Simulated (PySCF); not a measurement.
# The cost of calculations on C5H5F3

C5H5F3 (SMILES C=C1C(F)C(F)C1F) has 13 atoms, and is taken here as neutral and with spin multiplicity 1. An NMR calculation at the PBE0/pcSseg-1 level (161 basis functions) needed 19 s in PySCF, on 1 thread of an Arm Neoverse V1. Every run below took under a minute.

Neighbour distances: C–F 1.36 Å, C–C 1.32 to 1.55 Å, C–H 1.08 to 1.10 Å. NMR calculations, run with PySCF 2.14.0 (with in-house routines). Settings: pcSseg-1 (161 functions); density fitting. Hardware for each run: 1 thread of an Arm Neoverse V1.

| Method | Mean C shielding (ppm) | Mean H shielding (ppm) | HOMO–LUMO gap (eV) | Wall time | Notes |
| --- | --- | --- | --- | --- | --- |
| LDA | 67.7 | 25.48 | 4.90 | 21 s |  |
| PBE0 | 77.3 | 26.10 | 7.19 | 19 s | also field gradients |

No ratio is drawn from the two times, since the runs differ in settings.

Times are wall-clock times, each measured once on a host shared with other jobs, which makes it rough. Results belong to these settings; their convergence is not shown here.
